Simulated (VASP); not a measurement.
LaC: results and run times by method

The system is a crystal of composition LaC. A run at the r²SCAN level (4 atoms, 10×10×6 k mesh) finished in 4.7 min in VASP, with 1 MPI rank on an Intel Xeon 6975P-C (Granite Rapids).

Cell: 4 atoms, space group P6_3/mmc, edges of 4.246, 4.246 and 5.876 Å, angles of 90°, 90° and 120°, 22.94 Å³ per atom. Single points with forces and stress, run with VASP 6.6.1. Settings: plane waves to 520 eV with PAW (C, La); a 10×10×6 k mesh; no spin polarisation. Each run used 1 MPI rank on an Intel Xeon 6975P-C (Granite Rapids).

Method  Gap (eV)  Pressure (GPa)  Wall time  Notes
PBE     none      −0.1            58 s
PBEsol  none      −2.8            68 s
r²SCAN  none      −0.3            4.7 min    also fields on a grid

No ratio to PBE is drawn for r²SCAN, since the runs differ in settings. The time of r²SCAN includes a first step with PBE, which took 45 s.

Each step of the r²SCAN run was launched with:
    mpirun -np 1 vasp_std > vasp.out

Times are wall-clock times, each measured once on a shared host, where other jobs can slow it. Results belong to these settings; their convergence is not shown here.
